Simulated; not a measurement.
# GeO4: results and run times by method

GeO4 has 5 atoms, and is taken here as neutral and with spin multiplicity 1. A run at the CCSD(T)/def2-TZVPP level (172 basis functions) needed 64 s, on 4 threads of an Arm Neoverse V1, building on an earlier run. Every run below took under five minutes.

Neighbour distances: Ge–O 1.83 Å, O–O 1.32 to 1.52 Å. Single points, run with an electronic-structure code. Settings: no search from other starts; started from an earlier run. Hardware for each run: 4 threads of an Arm Neoverse V1.

| Method | Basis | Energy (hartree) | Correlation energy (hartree) | HOMO–LUMO gap (eV) | Dipole (D) | Wall time | Notes |
| --- | --- | --- | --- | --- | --- | --- | --- |
| PBE-D4 | def2-TZVP (172 functions) | −2377.23961 | – | 3.10 | 2.18 | 1.6 s | also forces |
| r²SCAN-D4 | def2-TZVP (172 functions) | −2377.67479 | – | 3.49 | – | 2.8 s |  |
| PBE0-D4 | def2-TZVP (172 functions) | −2377.23739 | – | 5.48 | – | 2.5 s |  |
| r²SCANh-D4 | def2-TZVP (172 functions) | −2377.63323 | – | 4.39 | – | 3.4 s |  |
| ωB97M-V | def2-TZVP (172 functions) | −2377.62924 | – | 9.90 | – | 5.5 s |  |
| CCSD(T) | def2-TZVPP (172 functions) | −2375.90858 | −1.23954 | – | – | 64 s | 13 frozen orbitals |

No ratio to PBE-D4/def2-TZVP is drawn for the higher levels, since the runs differ in settings.

The CCSD(T)/def2-TZVPP run was launched with `dft run in.yaml --threads 4 --pin off --events-out ev --progress --plain --max-ram 8704MiB`.

Each time is the wall time of a single run on a shared host, where other jobs can slow it. The times of the program are those of a development build of December 2026. The results hold for the settings shown, and need not be converged.
